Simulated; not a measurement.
# How long does PBE0 take for BPNH?

BPNH (SMILES B=[N+]=[P-]) has 4 atoms, and is taken here as neutral and with spin multiplicity 1. A run at the PBE0/def2-TZVPD level (126 basis functions) needed 6.3 s, on 1 thread of an Intel Xeon at 2.5 GHz (Skylake/Cascade Lake). Every run below took under ten seconds.

Neighbour distances: P–N 1.60 Å, B–N 1.27 Å, B–H 1.14 Å. Single points, run with an electronic-structure code. Hardware for each run: 1 thread of an Intel Xeon at 2.5 GHz (Skylake/Cascade Lake).

| Method | Basis | Energy (hartree) | Wall time | Notes |
| --- | --- | --- | --- | --- |
| r²SCAN-D4 | def2-SVP (51 functions) | −421.22949 | 7.2 s | no search from other starts |
| HF | STO-3G (20 functions) | −415.51934 | 5.4 s |  |

No cost ratio is given, since the runs differ in settings. A busy host probably lengthened the run of HF/STO-3G.

Another geometry was used too. Neighbour distances: P–N 1.63 Å, B–N 1.28 Å, B–H 1.18 Å. Single point, computed with an electronic-structure code. Settings: def2-TZVPD (126 functions). PBE0 took 6.3 s on 1 thread of an Intel Xeon at 2.5 GHz (Skylake/Cascade Lake). Result: energy −421.28491 hartree.

The PBE0/def2-TZVPD run was launched with `dft run input.yaml --threads 1 --pin off --max-ram 2610MiB --events-out events.jsonl --progress --plain --runs-dir runs`.

Each time is the wall time of a single run on a host shared with other jobs, which makes it rough. The times of the program are those of a development build of December 2026. Unless noted, its times include a search for a lower state from other starts. Results belong to these settings; their convergence is not shown here.
